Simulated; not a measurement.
# ZrAl47N48H at 2 levels of theory: results, times and hardware

The system is a supercell of composition ZrAl47N48H with a charge of +1 per cell. A run at the HSE06 level (97 atoms, 1×1×1 shifted k mesh) took 12 min, on 7 threads of an Arm Neoverse V2.

Cell: 97 atoms, edges of 9.341, 10.787 and 9.967 Å, angles of 90°, 10.35 Å³ per atom. Single point with forces, populations and analysis of states, run with an electronic-structure code. Settings: plane waves to 420 eV with PAW; a 1×1×1 shifted k mesh; spin-polarised; symmetry off. HSE06 took 12 min on 7 threads of an Arm Neoverse V2. Result: gap 2.37 eV, largest force 0.188 eV/Å, net moment 1.00 μB.

Starting cell: 97 atoms, edges of 9.341, 10.787 and 9.967 Å, angles of 90°, 10.35 Å³ per atom. Its atoms' positions may differ from those above. Relaxation of the atoms, run with an electronic-structure code. Further output: populations. Settings: plane waves to 420 eV with PAW; a 1×1×1 shifted k mesh; spin-polarised; symmetry off. PBEsol took 2.2 min on 7 threads of an Arm Neoverse V2. Result: gap 0.94 eV, net moment 1.00 μB.

Times are wall-clock times, each measured once on a host shared with other jobs, which makes it rough. The times of the program are those of a development build of December 2026. With spin, its times can include a search for a lower state. Gaps lie between the cell's highest filled and lowest empty level on the k mesh. Results belong to these settings; their convergence is not shown here.
